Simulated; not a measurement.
# C4H14OSi2: results and run times by method

C4H14OSi2 (SMILES C[SiH](C)O[SiH](C)C) has 21 atoms, and is taken here as neutral and with spin multiplicity 1. A run at the CCSD(T)/def2-TZVPP level (435 basis functions) took 31 s, on one NVIDIA H100 GPU and 2 threads of an AMD EPYC 7R13 (Zen 3). Every run below took under a minute.

Neighbour distances: Si–O 1.64 Å, Si–C 1.86 to 1.87 Å, Si–H 1.49 to 1.50 Å, C–H 1.09 Å. Single points, run with an electronic-structure code. Each one ran with one NVIDIA H100 GPU and 2 threads of an AMD EPYC 7R13 (Zen 3).

| Method | Basis | Energy (hartree) | Correlation energy (hartree) | HOMO–LUMO gap (eV) | Dipole (D) | Wall time | Notes |
| --- | --- | --- | --- | --- | --- | --- | --- |
| LDA | def2-TZVPP (435 functions) | −810.90866 | – | 6.66 | – | 6.5 s |  |
| revPBE-D4 | def2-TZVPP (435 functions) | −815.16492 | – | 6.85 | – | 6.5 s |  |
| B97M-V | def2-TZVPP (435 functions) | −815.16604 | – | 7.33 | – | 8.0 s |  |
| r²SCAN-D4 | def2-TZVPP (435 functions) | −815.14043 | – | 7.61 | 0.67 | 5.0 s | also forces |
| HSE06-D4 | def2-TZVPP (435 functions) | −814.78247 | – | 8.19 | – | 7.0 s |  |
| PBE0-D4 | def2-TZVPP (435 functions) | −814.81095 | – | 8.96 | – | 7.0 s |  |
| r²SCAN0-D4 | def2-TZVPP (435 functions) | −815.11420 | – | 9.55 | – | 7.5 s |  |
| PBE-QIDH | def2-TZVPP (435 functions) | −814.60305 | – | – | – | 3.7 s | 15 frozen orbitals |
| MP2 | def2-QZVPP (845 functions) | −813.93495 | −1.27757 | – | – | 11 s | 15 frozen orbitals |
| RPA@PBE | def2-TZVPP (435 functions) | −814.58880 | −2.04190 | – | – | 6.5 s | 15 frozen orbitals |
| CCSD(T) | def2-TZVPP (435 functions) | −813.95055 | −1.32346 | – | – | 31 s | 15 frozen orbitals |

No ratio to LDA/def2-TZVPP is drawn for the higher levels, because of different settings or a GPU on a shared host.

The CCSD(T)/def2-TZVPP run was launched with `dft run in.yaml --threads 2 --pin off --events-out ev --progress --plain --max-ram 32768MiB --backend cuda --devices 0, --max-vram 18GiB`.

Times are wall-clock times, each measured once on a shared host, where other jobs can slow it. Other jobs may have used the GPU too. The times of the program are those of a development build of December 2026. Unless noted, its times include a search for a lower state from other starts. Results belong to these settings; their convergence is not shown here.
